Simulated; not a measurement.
How long does CCSD(T) take for C2H10AlN?

C2H10AlN (SMILES C[NH2+][AlH2-][CH3]) has 14 atoms, and is taken here as neutral and with spin multiplicity 1. A run at the CCSD(T)/def2-SVP level (110 basis functions) took 13 s, on 2 threads of an Intel Xeon at 2.5 GHz (Skylake/Cascade Lake). Every run below took under a minute.

Neighbour distances include: Al–N 2.08 Å, Al–C 1.98 Å, C–N 1.48 Å, Al–H 1.60 Å. Single points, run with an electronic-structure code. Each one ran with 2 threads of an Intel Xeon at 2.5 GHz (Skylake/Cascade Lake).

Method   Basis                       Energy (hartree)  Correlation energy (hartree)  Wall time  Notes
MP2      def2-TZVPP (275 functions)  −378.68681        −0.68242                      14 s       8 frozen orbitals
CCSD(T)  def2-SVP (110 functions)    −378.39919        −0.63124                      13 s       8 frozen orbitals

No cost ratio is given, since the runs differ in settings.

Another geometry was used too. Neighbour distances include: Al–N 2.07 Å, Al–C 2.00 Å, C–N 1.46 Å, Al–H 1.57 Å. Single point, computed with an electronic-structure code. Settings: def2-SVP (110 functions); no search from other starts. r²SCAN-D4 took 3.3 s on 2 threads of an Intel Xeon at 2.5 GHz (Skylake/Cascade Lake). Result: energy −379.13283 hartree.

The CCSD(T)/def2-SVP run was launched with:
    dft run input.yaml --threads 2 --pin off --max-ram 4350MiB --events-out events.jsonl --progress --plain --runs-dir runs

Times are wall-clock times, each measured once on a shared host, where other jobs can slow it. The times of the program are those of a development build of December 2026. Unless noted, its times include a search for a lower state from other starts. The results hold for the settings shown, and need not be converged.
